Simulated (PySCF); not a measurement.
How long does PBE0 take for C5H6P?

C5H6P (SMILES c1cc[pH+]cc1) has 12 atoms, and is taken here with a charge of +1 and with spin multiplicity 1. An NMR calculation at the PBE0/pcSseg-1 level (139 basis functions) needed 11 s in PySCF, on 1 thread of an Arm Neoverse V1.

Neighbour distances: C–P 1.69 Å, C–C 1.40 Å, P–H 1.40 Å, C–H 1.09 Å. NMR calculation, run with PySCF 2.14.0 (with in-house routines). Settings: pcSseg-1 (139 functions); density fitting. PBE0 took 11 s on 1 thread of an Arm Neoverse V1. Result: mean C shielding 39.6 ppm, mean H shielding 22.25 ppm, HOMO–LUMO gap 5.81 eV.

The geometry is the same as above. Single point, run with PySCF 2.14.0 (with in-house routines). Settings: def2-TZVP (228 functions); density fitting; continuum solvent, chloroform. ωB97X-D3(BJ) took 13 s on 1 thread of an Arm Neoverse V1. Result: energy −535.46201 hartree, HOMO–LUMO gap 9.90 eV.

Times are wall-clock times, each measured once on a host shared with other jobs, which makes it rough. Results belong to these settings; their convergence is not shown here.
